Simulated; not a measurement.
# Timings for Ga4As3N: PBE, HSE06 and more

The system is a crystal of composition Ga4As3N. A run at the HSE06 level (8 atoms, 6×6×4 k mesh) finished in 5.1 min, on 8 threads of an Intel Xeon Platinum 8488C (Sapphire Rapids). Every run below took under ten minutes.

Cell: 8 atoms, space group Cm, edges of 3.805, 6.564 and 6.598 Å, angles of 100.1°, 90° and 106.8°, 19.38 Å³ per atom. Single points with forces and stress, computed with an electronic-structure code. Settings: no spin polarisation.

| Method | Basis | k mesh | Gap (eV) | Pressure (GPa) | Largest force (eV/Å) | Wall time | Hardware | Notes |
| --- | --- | --- | --- | --- | --- | --- | --- | --- |
| PBEsol | PAW (an earlier set), 420 eV | 6×6×4 | none | 0.0 | 0.025 | 13 s | 3 threads, Intel Xeon at 2.3 GHz |  |
| r²SCAN | PAW (an earlier set), 500 eV | 10×10×6 | 0.04 | 0.3 | 0.148 | 58 s | 4 threads, Intel Xeon 6975P-C (Granite Rapids) |  |
| HSE06 | PAW (an earlier set), 420 eV | 6×6×4 | 0.08 | 0.8 | 0.102 | 5.1 min | 8 threads, Intel Xeon Platinum 8488C (Sapphire Rapids) | also bands on a path |

No ratio to PBEsol is drawn for r²SCAN or HSE06, since the runs differ in hardware and settings.

Starting cell: 8 atoms, space group Cm, edges of 3.793, 6.570 and 6.570 Å, angles of 99.6°, 90° and 106.8°, 19.30 Å³ per atom. Relaxations of cell and atoms, run with an electronic-structure code. Settings: a 6×6×4 k mesh; no spin polarisation.

| Method | Basis | Relaxed volume (Å³/atom) | Gap (eV) | Wall time | Hardware |
| --- | --- | --- | --- | --- | --- |
| PBE | PAW (an earlier set), 420 eV | 20.29 | none | 45 s | 4 threads, Intel Xeon 6975P-C (Granite Rapids) |
| r²SCAN | PAW (an earlier set), 500 eV | 19.45 | 0.08 | 1.8 min | 4 threads, Intel Xeon Platinum 8488C (Sapphire Rapids) |

No cost ratio is given, since the runs differ in hardware and settings.

The HSE06 run was launched with `dft run input.yaml --threads 8 --pin off --max-ram 22528MiB --backend cpu --events-out ev --progress --plain --runs-dir out`.

Each time is the wall time of a single run on a host shared with other jobs, which makes it rough. The program was a development build of December 2026, and later builds may differ in speed. Gaps are read on the k mesh, which can miss the band edges. The results hold for the settings shown, and need not be converged.
